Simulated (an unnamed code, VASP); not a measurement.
ErI3 at 2 levels of theory: results, times and hardware

The system is a crystal of composition ErI3. A run at the r²SCAN level (4 atoms, 5×5×5 k mesh) finished in 14 min in VASP, with 1 MPI rank on an AMD EPYC (Zen 5).

Starting cell: 4 atoms, space group Fm-3m, edges of 5.754 Å, angles of 60°, 33.67 Å³ per atom. Relaxation of cell and atoms, computed with the unnamed code. Settings: plane waves to 770 eV with PAW (another set); a 3×3×3 k mesh; no spin polarisation; PBE. Result: relaxed volume 31.98 Å³/atom, gap 1.10 eV.

Another cell: 4 atoms, space group Fm-3m, edges of 5.135 Å, angles of 60°, 23.94 Å³ per atom. Single point with populations, computed with VASP 6.6.1. Settings: plane waves to 800 eV with PAW (Er, I); a 5×5×5 k mesh; spin-polarised. r²SCAN took 14 min with 1 MPI rank on an AMD EPYC (Zen 5). Result: no gap, pressure 25.0 GPa, net moment 2.91 μB.

The time of r²SCAN includes a first step with PBE, which took 3.4 min.

Each step of the r²SCAN run was launched with:
    mpirun -np 1 vasp_std > vasp.out

Times are wall-clock times, each measured once on a host shared with other jobs, which makes it rough. The unnamed code was a development build of December 2026. Gaps are read on the k mesh, which can miss the band edges. Some runs may not have reached the lowest state. The results hold for the settings shown, and need not be converged.
